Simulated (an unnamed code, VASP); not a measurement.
# In4P4: results and run times by method

The system is a slab of composition In4P4. A relaxation of the atoms at the r²SCAN level (8 atoms, 9×9×1 k mesh) needed 10 min in the unnamed code, on 1 thread of an Intel Xeon at 2.5 GHz (Skylake/Cascade Lake).

Starting cell: 8 atoms, edges of 4.214, 4.214 and 26.183 Å, angles of 90°, 90° and 120°. Relaxation of the atoms, computed with VASP 6.6.1. Settings: plane waves to 520 eV with PAW (In_d, P); a 9×9×1 k mesh; no spin polarisation; PBE with 4 MPI ranks on a virtual AMD Turin. Result: no gap.

A busy host probably lengthened the run of PBE.

Another structure of this composition, at the start: 8 atoms, edges of 4.170, 4.170 and 26.125 Å, angles of 90°, 90° and 120°. Relaxation of the atoms, computed with the unnamed code. Further output: fields on a grid. Settings: plane waves to 500 eV with PAW; a 9×9×1 k mesh; no spin polarisation. r²SCAN took 10 min on 1 thread of an Intel Xeon at 2.5 GHz (Skylake/Cascade Lake). Result: no gap.

The r²SCAN run was launched with `dft run input.yaml --threads 1 --pin off --max-ram 2560MiB --backend cpu --events-out ev --progress --plain --runs-dir out`.

Each time is the wall time of a single run on a shared host, where other jobs can slow it. The times of the unnamed code are those of a development build of December 2026. The results hold for the settings shown, and need not be converged.
